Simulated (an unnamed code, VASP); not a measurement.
# GeSi32C31 at 2 levels of theory: results, times and hardware

The system is a supercell of composition GeSi32C31. A run at the HSE06 level (64 atoms, 1×1×1 shifted k mesh) finished in 1.8 min in the unnamed code, on 7 threads of an Arm Neoverse V2.

Cell: 64 atoms, edges of 8.714 Å, angles of 90°, 10.34 Å³ per atom. Single point with forces, populations and analysis of states, run with the unnamed code. Settings: plane waves to 420 eV with PAW; a 1×1×1 shifted k mesh; no spin polarisation; symmetry off. HSE06 took 1.8 min on 7 threads of an Arm Neoverse V2. Result: largest force 0.140 eV/Å.

At one k point in this cell, the results of HSE06 may be off.

The cell is the same as above. Single point with forces, stress and fields on a grid, computed with VASP 6.6.1. Settings: plane waves to 520 eV with PAW (C, Ge_d, Si); a 1×1×1 shifted k mesh; no spin polarisation; symmetry off; PBEsol. Result: gap 1.59 eV, pressure 5.8 GPa, largest force 0.173 eV/Å.

A busy host probably lengthened the run of PBEsol.

Times are wall-clock times, each measured once on a host shared with other jobs, which makes it rough. The times of the unnamed code are those of a development build of December 2026. Gaps lie between the cell's highest filled and lowest empty level on the k mesh. The 1×1×1 mesh is coarse, and a denser one would cost more. Results belong to these settings; their convergence is not shown here.
